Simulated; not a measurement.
What r²SCAN and CCSD(T) cost for CHBInLi

CHBInLi has 5 atoms, and is taken here as neutral and with spin multiplicity 1. A run at the CCSD(T)/def2-TZVPP level (145 basis functions) took 26 s, on 2 threads of an Arm Neoverse V1.

Neighbour distances include: In–C 2.13 Å, B–C 1.36 Å, Li–C 1.89 Å, Li–B 2.53 Å. Single points, computed with an electronic-structure code. Settings: core potential. Each one ran with 2 threads of an Arm Neoverse V1.

Method   Basis                       Energy (hartree)  Correlation energy (hartree)  HOMO–LUMO gap (eV)  Dipole (D)  Wall time  Notes
PBE0     def2-TZVPD (156 functions)  −261.09664        –                             4.00                5.81        3.9 s      also forces
CCSD(T)  def2-TZVPP (145 functions)  −260.38309        −0.60241                      –                   –           26 s       6 frozen orbitals

No cost ratio is given, since the runs differ in settings.

Another geometry was used too. Neighbour distances include: In–C 2.20 Å, B–C 1.38 Å, Li–C 1.88 Å, Li–B 2.44 Å. Single point, run with an electronic-structure code. Settings: def2-SVP (68 functions); no search from other starts; core potential. r²SCAN-D4 took 1.3 s on 2 threads of an Arm Neoverse V1. Result: energy −261.14182 hartree.

The CCSD(T)/def2-TZVPP run was launched with:
    dft run input.yaml --threads 2 --pin off --max-ram 4350MiB --events-out events.jsonl --progress --plain --runs-dir runs

Each time is the wall time of a single run on a shared host, where other jobs can slow it. The program was a development build of December 2026, and later builds may differ in speed. Unless noted, its times include a search for a lower state from other starts. Results belong to these settings; their convergence is not shown here.
